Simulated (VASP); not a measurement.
How long does r²SCAN take for ZrH6?

The system is a crystal of composition ZrH6. A run at the r²SCAN level (7 atoms, 12×12×6 k mesh) took 9.8 min in VASP, with 1 MPI rank on an Intel Xeon. Every run below took under ten minutes.

Cell: 7 atoms, space group P4/mmm, edges of 3.388, 3.388 and 8.411 Å, angles of 90°, 13.79 Å³ per atom. Single points with forces and stress, run with VASP 6.6.1. Settings: a 12×12×6 k mesh; no spin polarisation. Hardware for each run: 1 MPI rank on an Intel Xeon.

Method  Basis                   Gap (eV)  Pressure (GPa)  Largest force (eV/Å)  Wall time  Notes
PBE     PAW (H, Zr_sv), 520 eV  none      −0.1            0.013                 2.6 min    also fields on a grid
r²SCAN  PAW (H, Zr_sv), 550 eV  none      −0.5            0.290                 9.8 min

No cost ratio is given, since the runs differ in settings. The time of r²SCAN includes a first step with PBE, which took 2.8 min.

Each step of the r²SCAN run was launched with:
    mpirun -np 1 vasp_std > vasp.out

Times are wall-clock times, each measured once on a host shared with other jobs, which makes it rough. The results hold for the settings shown, and need not be converged.
